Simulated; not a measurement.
# ZrSe2 at 11 levels of theory: results, times and hardware

ZrSe2 has 3 atoms, and is taken here as neutral and with spin multiplicity 1. A run at the CCSD(T)/def2-TZVPP level (152 basis functions) needed 14 s, on 4 threads of an Intel Xeon Platinum 8259CL (Cascade Lake), building on an earlier run.

Neighbour distances: Zr–Se 2.36 Å. Single points, run with an electronic-structure code. Settings: no search from other starts; core potential; started from an earlier run. Each one ran with 4 threads of an Intel Xeon Platinum 8259CL (Cascade Lake).

| Method | Basis | Energy (hartree) | Correlation energy (hartree) | HOMO–LUMO gap (eV) | Dipole (D) | Wall time | Notes |
| --- | --- | --- | --- | --- | --- | --- | --- |
| PBE-D4 | def2-TZVP (136 functions) | −4849.53666 | – | 1.05 | 6.20 | 1.5 s | also forces |
| revPBE-D4 | def2-TZVP (136 functions) | −4849.88887 | – | 1.14 | – | 1.2 s |  |
| B97M-V | def2-TZVP (136 functions) | −4849.35583 | – | 1.37 | – | 4.8 s |  |
| r²SCAN-D4 | def2-TZVP (136 functions) | −4850.23362 | – | 1.53 | – | 2.6 s |  |
| HF | def2-TZVP (136 functions) | −4846.27281 | – | 6.86 | – | 1.9 s |  |
| PBE0-D4 | def2-TZVP (136 functions) | −4849.65134 | – | 2.76 | – | 1.9 s |  |
| r²SCAN0-D4 | def2-TZVP (136 functions) | −4850.17257 | – | 3.05 | – | 3.6 s |  |
| ωB97M-V | def2-TZVP (136 functions) | −4849.86389 | – | 6.05 | – | 6.0 s |  |
| MP2 | def2-TZVP (136 functions) | −4847.12054 | −0.84769 | – | – | 2.1 s | 18 frozen orbitals |
| RPA@PBE | def2-TZVP (136 functions) | −4847.42795 | −1.21461 | – | – | 2.8 s | 18 frozen orbitals |
| CCSD(T) | def2-TZVPP (152 functions) | −4847.19245 | −0.91736 | – | – | 14 s | 18 frozen orbitals |

No ratio to PBE-D4/def2-TZVP is drawn for the higher levels, since the runs differ in settings.

The CCSD(T)/def2-TZVPP run was launched with `dft run in.yaml --threads 4 --pin off --events-out ev --progress --plain --max-ram 3916MiB`.

Each time is the wall time of a single run on a shared host, where other jobs can slow it. The times of the program are those of a development build of December 2026. Results belong to these settings; their convergence is not shown here.
